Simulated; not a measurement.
Timings for C3H10BPS: r²SCAN, CCSD(T) and more

C3H10BPS (SMILES CCB(P)SC) has 16 atoms, and is taken here as neutral and with spin multiplicity 1. A run at the CCSD(T)/def2-SVP level (142 basis functions) needed 6.9 s, on 4 threads of an Intel Xeon 6975P-C (Granite Rapids). Every run below took under ten seconds.

Neighbour distances include: C–S 1.83 Å, B–S 1.79 Å, B–P 1.93 Å, C–C 1.53 Å. Single points, run with an electronic-structure code. Hardware for each run: 4 threads of an Intel Xeon 6975P-C (Granite Rapids).

Method   Basis                       Energy (hartree)  Correlation energy (hartree)  Wall time  Notes
MP2      def2-TZVPP (348 functions)  −883.45239        −0.96663                      5.7 s      14 frozen orbitals
CCSD(T)  def2-SVP (142 functions)    −882.96357        −0.88721                      6.9 s      14 frozen orbitals

No cost ratio is given, since the runs differ in settings.

Another geometry was used too. Neighbour distances include: C–S 1.83 Å, B–S 1.77 Å, B–P 1.91 Å, C–C 1.53 Å. Single point, run with an electronic-structure code. Settings: def2-SVP (142 functions); no search from other starts. r²SCAN-D4 took 0.97 s on 4 threads of an Intel Xeon 6975P-C (Granite Rapids). Result: energy −884.28521 hartree.

The CCSD(T)/def2-SVP run was launched with:
    dft run input.yaml --threads 4 --pin off --max-ram 7830MiB --events-out events.jsonl --progress --plain --runs-dir runs

Times are wall-clock times, each measured once on a shared host, where other jobs can slow it. The program was a development build of December 2026, and later builds may differ in speed. Unless noted, its times include a search for a lower state from other starts. Results belong to these settings; their convergence is not shown here.
